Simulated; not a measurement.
# CH4BGaSi at 2 levels of theory: results, times and hardware

CH4BGaSi has 8 atoms, and is taken here as neutral and with spin multiplicity 1. A run at the r²SCAN-D4/def2-SVP level (98 basis functions) took 0.60 s, on 2 threads of an AMD EPYC 9R45 (Zen 5). Every run below took under ten seconds.

Neighbour distances include: Ga–Si 2.56 Å, Ga–C 2.41 Å, Si–C 2.06 Å, B–C 1.37 Å. Single points, run with an electronic-structure code. Each run used 2 threads of an AMD EPYC 9R45 (Zen 5).

| Method | Basis | Energy (hartree) | Wall time | Notes |
| --- | --- | --- | --- | --- |
| r²SCAN-D4 | def2-SVP (98 functions) | −2279.15844 | 0.60 s | no search from other starts |
| HF | STO-3G (41 functions) | −2250.40188 | 0.30 s |  |

No ratio is drawn from the two times, since the runs differ in settings.

The r²SCAN-D4/def2-SVP run was launched with `dft run input.yaml --threads 2 --pin off --max-ram 4350MiB --events-out events.jsonl --progress --plain --runs-dir runs`.

Each time is the wall time of a single run on a host shared with other jobs, which makes it rough. The times of the program are those of a development build of December 2026. Unless noted, its times include a search for a lower state from other starts. Results belong to these settings; their convergence is not shown here.
